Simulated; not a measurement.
How long does CCSD(T) take for CH6FNOSi?

CH6FNOSi (SMILES NC[SiH](O)F) has 11 atoms, and is taken here as neutral and with spin multiplicity 1. A run at the CCSD(T)/def2-TZVPP level (250 basis functions) finished in 3.4 min, on 4 threads of an Arm Neoverse V1. Every run below took under five minutes.

Neighbour distances include: Si–F 1.60 Å, Si–O 1.63 Å, Si–C 1.88 Å, C–N 1.47 Å. Single points, computed with an electronic-structure code. Each run used 4 threads of an Arm Neoverse V1.

Method      Basis                       Energy (hartree)  Correlation energy (hartree)  HOMO–LUMO gap (eV)  Dipole (D)  Wall time  Notes
LDA         def2-TZVPP (250 functions)  −558.11018        –                             5.49                –           1.3 s
revPBE-D4   def2-TZVPP (250 functions)  −561.14345        –                             5.58                –           2.2 s
B97M-V      def2-TZVPP (250 functions)  −561.13357        –                             6.21                –           10 s
r²SCAN-D4   def2-TZVPP (250 functions)  −561.12029        –                             6.42                3.73        5.0 s      also forces
HSE06-D4    def2-TZVPP (250 functions)  −560.85251        –                             7.09                –           3.3 s
PBE0-D4     def2-TZVPP (250 functions)  −560.87229        –                             7.87                –           3.1 s
r²SCANh-D4  def2-TZVPP (250 functions)  −561.10472        –                             7.24                –           6.0 s
B2PLYP      def2-TZVPP (250 functions)  −560.97785        –                             –                   –           6.0 s      9 frozen orbitals
MP2         def2-QZVPP (478 functions)  −560.40309        −1.08202                      –                   –           24 s       9 frozen orbitals
RPA@PBE     def2-TZVPP (250 functions)  −560.82259        −1.58468                      –                   –           6.0 s      9 frozen orbitals
CCSD(T)     def2-TZVPP (250 functions)  −560.36544        −1.06702                      –                   –           3.4 min    9 frozen orbitals

At the same numerical settings on the same kind of machine, B2PLYP/def2-TZVPP took about 4.6 times as long as LDA/def2-TZVPP, RPA@PBE/def2-TZVPP about 4.6 times and CCSD(T)/def2-TZVPP about 160 times. No ratio to LDA/def2-TZVPP is drawn for r²SCAN-D4/def2-TZVPP or MP2/def2-QZVPP, since the runs differ in settings.

The CCSD(T)/def2-TZVPP run was launched with:
    dft run in.yaml --threads 4 --pin off --events-out ev --progress --plain --max-ram 10444MiB

Times are wall-clock times, each measured once on a host shared with other jobs, which makes it rough. The program was a development build of December 2026, and later builds may differ in speed. Unless noted, its times include a search for a lower state from other starts. Results belong to these settings; their convergence is not shown here.
